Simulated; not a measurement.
B2Si2NH9 at 2 levels of theory: results, times and hardware

B2Si2NH9 has 14 atoms, and is taken here as neutral and with spin multiplicity 1. A run at the CCSD(T)/def2-SVP level (123 basis functions) needed 17 s, on 2 threads of an Arm Neoverse V2. Every run below took under a minute.

Neighbour distances include: Si–Si 2.71 Å, Si–N 1.72 to 1.77 Å, B–Si 2.01 to 2.32 Å, Si–H 1.50 to 1.64 Å. Single points, computed with an electronic-structure code. Each run used 2 threads of an Arm Neoverse V2.

Method   Basis                       Energy (hartree)  Correlation energy (hartree)  Wall time  Notes
MP2      def2-TZVPP (303 functions)  −687.63355        −0.68467                      11 s       13 frozen orbitals
CCSD(T)  def2-SVP (123 functions)    −687.26131        −0.64642                      17 s       13 frozen orbitals

No cost ratio is given, since the runs differ in settings.

The CCSD(T)/def2-SVP run was launched with:
    dft run input.yaml --threads 2 --pin off --max-ram 5220MiB --events-out events.jsonl --progress --plain --runs-dir runs

Each time is the wall time of a single run on a shared host, where other jobs can slow it. The program was a development build of December 2026, and later builds may differ in speed. Unless noted, its times include a search for a lower state from other starts. Results belong to these settings; their convergence is not shown here.
